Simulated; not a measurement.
# Timings for Sn3H2O7: PBE and PBE0

Sn3H2O7 has 12 atoms, and is taken here with a charge of +1 and with spin multiplicity 2. A run at the PBE0-D4/def2-TZVP level (379 basis functions) finished in 42 s, on 4 threads of an AMD EPYC 7B13 (Zen 3).

Neighbour distances: Sn–Sn 3.37 Å, Sn–O 1.97 to 2.49 Å, O–O 1.42 to 1.47 Å, O–H 0.97 Å. Single points, run with an electronic-structure code. Settings: def2-TZVP (379 functions); unrestricted; no search from other starts; core potential. Hardware for each run: 4 threads of an AMD EPYC 7B13 (Zen 3).

| Method | Energy (hartree) | Wall time | Notes |
| --- | --- | --- | --- |
| PBE-D4 | −1170.12033 | 14 s | started from an earlier run |
| PBE0-D4 | −1170.05652 | 42 s |  |

No cost ratio is given, since the runs differ in settings.

The PBE0-D4 run was launched with `dft run in.yaml --threads 4 --pin off --events-out ev --progress --plain --max-ram 6963MiB`.

Each time is the wall time of a single run on a host shared with other jobs, which makes it rough. The program was a development build of December 2026, and later builds may differ in speed. Results belong to these settings; their convergence is not shown here.
